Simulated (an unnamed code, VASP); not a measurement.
Timings for C3N4: PBE and r²SCAN

The system is a crystal of composition C3N4. A run at the r²SCAN level (14 atoms, 3×3×6 k mesh) took 14 s in the unnamed code, on 1 thread of a virtual AMD Turin (Zen 5).

Cell: 14 atoms, space group P-6m2, edges of 7.142, 7.142 and 3.619 Å, angles of 90°, 90° and 120°, 11.42 Å³ per atom. Single points with forces and stress, run with the unnamed code. Settings: a 3×3×6 k mesh; no spin polarisation.

Method  Basis        Gap (eV)  Pressure (GPa)  Largest force (eV/Å)  Wall time  Hardware
PBE     PAW, 420 eV  0.84      −0.4            0.197                 15 s       1 thread, Intel Xeon at 2.5 GHz (Skylake/Cascade Lake)
r²SCAN  PAW, 500 eV  1.25      −4.3            0.457                 14 s       1 thread, virtual AMD Turin (Zen 5)

No ratio is drawn from the two times, since the runs differ in hardware and settings.

The starting cell is the same as above. Relaxation of cell and atoms, run with VASP 6.6.1. Settings: plane waves to 660 eV with PAW (C, N); a 3×3×6 k mesh; no spin polarisation; r²SCAN. Result: relaxed volume 11.28 Å³/atom, gap 1.20 eV.

r²SCAN includes a first relaxation with PBE.

The r²SCAN (unnamed code) run was launched with:
    dft run input.yaml --threads 1 --pin off --max-ram 3072MiB --backend cpu --events-out ev --progress --plain --runs-dir out

Each time is the wall time of a single run on a host shared with other jobs, which makes it rough. The times of the unnamed code are those of a development build of December 2026. Gaps are read on the k mesh, which can miss the band edges. The results hold for the settings shown, and need not be converged.
